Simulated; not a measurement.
# The cost of calculations on C2H2Cl4S2Zn

C2H2Cl4S2Zn has 11 atoms, and is taken here with a charge of −4 and with spin multiplicity 3, which need not be its ground state. A run at the PBE0-D4/def2-TZVPD level (419 basis functions) finished in 5.1 min, on 4 threads of an Arm Neoverse N1.

Neighbour distances include: Zn–Cl 2.38 Å, Zn–S 2.39 Å, C–S 1.76 Å, C–C 1.37 Å. No bond of normal length joins C2H2Cl2S2Zn, Cl and Cl, which come within 16.36 Å. Single points, computed with an electronic-structure code. Settings: def2-TZVPD (419 functions); unrestricted; no search from other starts. Each one ran with 4 threads of an Arm Neoverse N1.

| Method | Energy (hartree) | Wall time | Notes |
| --- | --- | --- | --- |
| PBE-D4 | −4492.77972 | 40 s | started from an earlier run |
| r²SCAN-D4 | −4493.99004 | 2.9 min | started from an earlier run |
| PBE0-D4 | −4493.00021 | 5.1 min |  |

No ratio to PBE-D4 is drawn for r²SCAN-D4 or PBE0-D4, because of different settings or a start from an earlier run. The highest filled level lies above zero in at least one run, where the extra charge is then held only by the finite basis.

The PBE0-D4 run was launched with `dft run in.yaml --threads 4 --pin off --events-out ev --progress --plain --max-ram 8704MiB`.

Times are wall-clock times, each measured once on a host shared with other jobs, which makes it rough. The times of the program are those of a development build of December 2026. Results belong to these settings; their convergence is not shown here.
